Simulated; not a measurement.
What HF and r²SCAN cost for AlSi2NH

AlSi2NH has 5 atoms, and is taken here with a charge of −1 and with spin multiplicity 3, which need not be its ground state. A run at the r²SCAN-D4/def2-SVPD level (100 basis functions) finished in 8.1 s, on 1 thread of an Intel Xeon at 2.7 GHz. Every run below took under ten seconds.

Neighbour distances: Al–Si 2.44 Å, Si–N 1.69 Å. No bond of normal length joins AlSi2N and H, which come within 2.04 Å. Single points, run with an electronic-structure code. Settings: unrestricted. Each run used 1 thread of an Intel Xeon at 2.7 GHz.

Method     Basis                      Energy (hartree)  Wall time  Notes
r²SCAN-D4  def2-SVPD (100 functions)  −876.30946        8.1 s      no search from other starts
HF         STO-3G (33 functions)      −864.16004        1.0 s

No ratio is drawn from the two times, since the runs differ in settings. The highest filled level lies above zero in at least one run, where the extra charge is then held only by the finite basis. ⟨S²⟩ of the unrestricted determinant reaches 2.59, against 2.00 for a pure spin state.

The r²SCAN-D4/def2-SVPD run was launched with:
    dft run input.yaml --threads 1 --pin off --max-ram 2610MiB --events-out events.jsonl --progress --plain --runs-dir runs

Each time is the wall time of a single run on a host shared with other jobs, which makes it rough. The program was a development build of December 2026, and later builds may differ in speed. Unless noted, its times include a search for a lower state from other starts. The results hold for the settings shown, and need not be converged.
